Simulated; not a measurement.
# Sn3Si3H12: results and run times by method

Sn3Si3H12 has 18 atoms, and is taken here as neutral and with spin multiplicity 1. A run at the RPA@PBE/def2-TZVP level (333 basis functions) took 24 s, on 4 threads of an Arm Neoverse V2, building on an earlier run. Every run below took under five minutes.

Neighbour distances: Sn–Si 2.58 Å, Sn–H 1.72 Å, Si–H 1.50 Å. Single points, computed with an electronic-structure code. Settings: def2-TZVP (333 functions); no search from other starts; core potential; started from an earlier run. Each run used 4 threads of an Arm Neoverse V2.

| Method | Energy (hartree) | Correlation energy (hartree) | HOMO–LUMO gap (eV) | Wall time | Notes |
| --- | --- | --- | --- | --- | --- |
| PBE-D4 | −1518.17386 | – | 4.77 | 6.5 s |  |
| r²SCAN-D4 | −1518.79786 | – | 5.17 | 15 s |  |
| HF | −1513.86709 | – | 11.36 | 12 s |  |
| PBE0-D4 | −1518.30249 | – | 6.44 | 16 s |  |
| B2PLYP | −1517.60312 | – | – | 66 s | 27 frozen orbitals; also forces |
| MP2 | −1515.19646 | −1.32935 | – | 16 s | 27 frozen orbitals |
| RPA@PBE | −1515.88003 | −2.12499 | – | 24 s | 27 frozen orbitals |

No ratio to PBE-D4 is drawn for the higher levels, because of different settings or a start from an earlier run.

The RPA@PBE run was launched with `dft run in.yaml --threads 4 --pin off --events-out ev --progress --plain --max-ram 4787MiB`.

Each time is the wall time of a single run on a shared host, where other jobs can slow it. The times of the program are those of a development build of December 2026. The results hold for the settings shown, and need not be converged.
